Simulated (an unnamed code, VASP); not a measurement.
The cost of calculations on Y4N2S3

The system is a crystal of composition Y4N2S3. A relaxation of cell and atoms at the r²SCAN+rVV10 level (9 atoms, 12×12×2 k mesh) took 2.7 min in the unnamed code, on 4 threads of an Arm Neoverse V1.

Starting cell: 9 atoms, space group P-6m2, edges of 3.808, 3.808 and 16.008 Å, angles of 90°, 90° and 120°, 22.34 Å³ per atom. Relaxation of cell and atoms, computed with the unnamed code. Settings: plane waves to 500 eV with PAW; a 12×12×2 k mesh; no spin polarisation. r²SCAN+rVV10 took 2.7 min on 4 threads of an Arm Neoverse V1. Result: relaxed volume 22.79 Å³/atom, no gap.

The cell is the same as at the start above. Single point with forces, stress and fields on a grid, computed with VASP 6.6.1. Settings: plane waves to 600 eV with PAW (N, S, Y_sv); a 9×9×2 k mesh; no spin polarisation; PBEsol. Result: no gap, pressure −0.1 GPa, largest force 0.047 eV/Å.

The r²SCAN+rVV10 run was launched with:
    dft run input.yaml --threads 4 --pin off --max-ram 4608MiB --backend cpu --events-out ev --progress --plain --runs-dir out

Each time is the wall time of a single run on a shared host, where other jobs can slow it. The unnamed code was a development build of December 2026, and later builds may differ in speed. The results hold for the settings shown, and need not be converged.
